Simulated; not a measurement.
The cost of calculations on LiAlBSiH5

LiAlBSiH5 has 9 atoms, and is taken here as neutral and with spin multiplicity 1. A run at the CCSD(T)/def2-TZVPP level (204 basis functions) took 42 s, on 2 threads of an Arm Neoverse V1.

Neighbour distances include: B–Si 1.83 Å, Al–B 2.11 Å, Li–Al 2.46 Å, Si–H 1.71 Å. Single points, run with an electronic-structure code. Settings: def2-TZVPP (204 functions). Hardware for each run: 2 threads of an Arm Neoverse V1.

Method     Energy (hartree)  Correlation energy (hartree)  HOMO–LUMO gap (eV)  Wall time  Notes
PBE-D4     −566.90327        –                             –                   2.7 s
r²SCAN-D4  −567.17882        –                             –                   5.5 s
B3LYP-D4   −567.32957        –                             –                   3.2 s
PBE0-D4    −566.96635        –                             4.66                3.3 s
ωB97M-V    −567.18410        –                             –                   12 s
CCSD(T)    −566.28229        −0.44362                      –                   42 s       11 frozen orbitals

On like hardware and at like settings, r²SCAN-D4 took about 2.1 times as long as PBE-D4, ωB97M-V about 4.5 times and CCSD(T) about 16 times.

The CCSD(T) run was launched with:
    dft run in.yaml --threads 2 --pin off --events-out ev --progress --plain --max-ram 4352MiB

Each time is the wall time of a single run on a host shared with other jobs, which makes it rough. The times of the program are those of a development build of December 2026. Unless noted, its times include a search for a lower state from other starts. Results belong to these settings; their convergence is not shown here.
